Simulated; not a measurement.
# Timings for Hf32H2O63: PBE, HSE06 and more

The system is a supercell of composition Hf32H2O63. A run at the HSE06 level (97 atoms, 1×1×1 shifted k mesh) needed 82 s, on one NVIDIA GB300 GPU and 8 threads of an Arm Neoverse V2.

Cell: 97 atoms, edges of 10.192, 10.353 and 10.541 Å, angles of 90°, 99.6° and 90°, 11.31 Å³ per atom. Single points with forces, populations and analysis of states, run with an electronic-structure code. Settings: a 1×1×1 shifted k mesh; no spin polarisation; symmetry off.

| Method | Basis | Gap (eV) | Largest force (eV/Å) | Wall time | Hardware |
| --- | --- | --- | --- | --- | --- |
| PBE | PAW, 420 eV | 3.33 | 0.226 | 13 s | 1 × NVIDIA H100 + 4 threads, AMD EPYC 7R13 (Zen 3) |
| r²SCAN | PAW, 500 eV | 3.75 | 0.167 | 8.1 s | 1 × NVIDIA GB300 + 8 threads, Arm Neoverse V2 |
| HSE06 | PAW, 420 eV | 4.68 | 0.206 | 82 s | 1 × NVIDIA GB300 + 8 threads, Arm Neoverse V2 |
| PBE0 | PAW, 420 eV | 5.44 | 0.207 | 99 s | 1 × NVIDIA H100 + 4 threads, AMD EPYC 7R13 (Zen 3) |

No ratio to PBE is drawn for r²SCAN, HSE06 or PBE0, because of different hardware or settings or a GPU on a shared host. From PBE to HSE06 the gap goes from 3.33 to 4.68 eV.

The HSE06 run was launched with `dft run in.yaml --threads 8 --pin off --max-ram 118750MiB --runs-dir r --events-out ev --progress --plain --backend cuda --devices 0,`.

Each time is the wall time of a single run on a host shared with other jobs, which makes it rough. Other jobs may have used the GPU too. The program was a development build of December 2026, and later builds may differ in speed. Gaps lie between the cell's highest filled and lowest empty level on the k mesh. Results belong to these settings; their convergence is not shown here.
